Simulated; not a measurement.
Timings for C3H9BCl3OP: PBE and PBE0

C3H9BCl3OP has 18 atoms, and is taken here with a charge of +1 and with spin multiplicity 2. A run at the PBE0-D4/def2-TZVP level (357 basis functions) took 77 s, on 4 threads of an Intel Xeon at 2.5 GHz.

Neighbour distances include: P–O 1.57 Å, B–Cl 1.82 to 1.89 Å, C–P 1.80 Å, B–O 1.51 Å. Single points, run with an electronic-structure code. Settings: def2-TZVP (357 functions); unrestricted; no search from other starts. Each one ran with 4 threads of an Intel Xeon at 2.5 GHz.

Method   Energy (hartree)  Wall time  Notes
PBE-D4   −1940.80020       34 s       started from an earlier run
PBE0-D4  −1940.95244       77 s

No cost ratio is given, since the runs differ in settings.

The PBE0-D4 run was launched with:
    dft run in.yaml --threads 4 --pin off --events-out ev --progress --plain --max-ram 4787MiB

Each time is the wall time of a single run on a host shared with other jobs, which makes it rough. The program was a development build of December 2026, and later builds may differ in speed. Results belong to these settings; their convergence is not shown here.
